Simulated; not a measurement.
The cost of calculations on C2H4BClF2

C2H4BClF2 (SMILES FCCB(F)Cl) has 10 atoms, and is taken here as neutral and with spin multiplicity 1. A run at the r²SCAN-D4/def2-SVP level (108 basis functions) needed 0.96 s, on 2 threads of an Intel Xeon 6975P-C (Granite Rapids). Every run below took under ten seconds.

Neighbour distances include: B–Cl 1.71 Å, C–F 1.37 Å, B–F 1.32 Å, C–C 1.52 Å. Single points, computed with an electronic-structure code. Hardware for each run: 2 threads of an Intel Xeon 6975P-C (Granite Rapids).

Method     Basis                     Energy (hartree)  HOMO–LUMO gap (eV)  Wall time  Notes
r²SCAN-D4  def2-SVP (108 functions)  −762.90878        6.82                0.96 s     no search from other starts
HF         STO-3G (38 functions)     −752.28060        –                   0.14 s

No ratio is drawn from the two times, since the runs differ in settings.

The r²SCAN-D4/def2-SVP run was launched with:
    dft run input.yaml --threads 2 --pin off --max-ram 4350MiB --events-out events.jsonl --progress --plain --runs-dir runs

Times are wall-clock times, each measured once on a host shared with other jobs, which makes it rough. The program was a development build of December 2026, and later builds may differ in speed. Unless noted, its times include a search for a lower state from other starts. The results hold for the settings shown, and need not be converged.
